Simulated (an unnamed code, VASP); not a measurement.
Timings for Ca2TiO4: PBE and r²SCAN

The system is a crystal of composition Ca2TiO4. A relaxation of cell and atoms at the r²SCAN+rVV10 level (7 atoms, 4×4×8 k mesh) finished in 48 min in VASP, with 1 MPI rank on an AMD EPYC (Zen 5).

Starting cell: 7 atoms, space group P4/mmm, edges of 5.617, 5.617 and 3.084 Å, angles of 90°, 13.90 Å³ per atom. Relaxation of cell and atoms, run with VASP 6.6.1. Settings: plane waves to 660 eV with PAW (Ca_sv, O, Ti_sv); a 4×4×8 k mesh; no spin polarisation. r²SCAN+rVV10 took 48 min with 1 MPI rank on an AMD EPYC (Zen 5). Result: relaxed volume 14.12 Å³/atom, no gap.

The time of r²SCAN+rVV10 includes a first relaxation with PBE, which took 10 min.

Starting cell: 7 atoms, space group P4/mmm, edges of 3.770, 3.770 and 8.886 Å, angles of 90°, 18.04 Å³ per atom. Relaxation of cell and atoms, computed with the unnamed code. Settings: plane waves to 420 eV with PAW; an 8×8×4 k mesh; no spin polarisation; PBE. Result: relaxed volume 20.04 Å³/atom, gap 1.99 eV.

Each step of the r²SCAN+rVV10 run was launched with:
    mpirun -np 1 vasp_std > vasp.out

Each time is the wall time of a single run on a shared host, where other jobs can slow it. Gaps are read on the k mesh, which can miss the band edges. The results hold for the settings shown, and need not be converged.
